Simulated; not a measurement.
# HgSiTe3: results and run times by method

The system is a crystal of composition HgSiTe3. A relaxation of cell and atoms at the r²SCAN+rVV10 level (10 atoms, 4×4×4 k mesh) took 6.6 min, on 4 threads of an Arm Neoverse V1. Every run below took under ten minutes.

Starting cell: 10 atoms, space group R3c, edges of 7.627 Å, angles of 55.6°, 28.18 Å³ per atom. Relaxation of cell and atoms, computed with an electronic-structure code. Further output: fields on a grid. Settings: plane waves to 500 eV with PAW; a 4×4×4 k mesh; no spin polarisation. r²SCAN+rVV10 took 6.6 min on 4 threads of an Arm Neoverse V1. Result: relaxed volume 34.25 Å³/atom, gap 1.18 eV.

Starting cell: 10 atoms, space group R3c, edges of 7.970 Å, angles of 58.7°, 34.76 Å³ per atom. Relaxation of cell and atoms, run with an electronic-structure code. Further output: fields on a grid. Settings: plane waves to 420 eV with PAW; a 4×4×4 k mesh; no spin polarisation. PBEsol took 3.8 min on 4 threads of an Arm Neoverse V1. Result: relaxed volume 28.18 Å³/atom, no gap.

The r²SCAN+rVV10 run was launched with `dft run input.yaml --threads 4 --pin off --max-ram 4608MiB --backend cpu --events-out ev --progress --plain --runs-dir out`.

Times are wall-clock times, each measured once on a host shared with other jobs, which makes it rough. The times of the program are those of a development build of December 2026. Gaps are read on the k mesh, which can miss the band edges. Results belong to these settings; their convergence is not shown here.
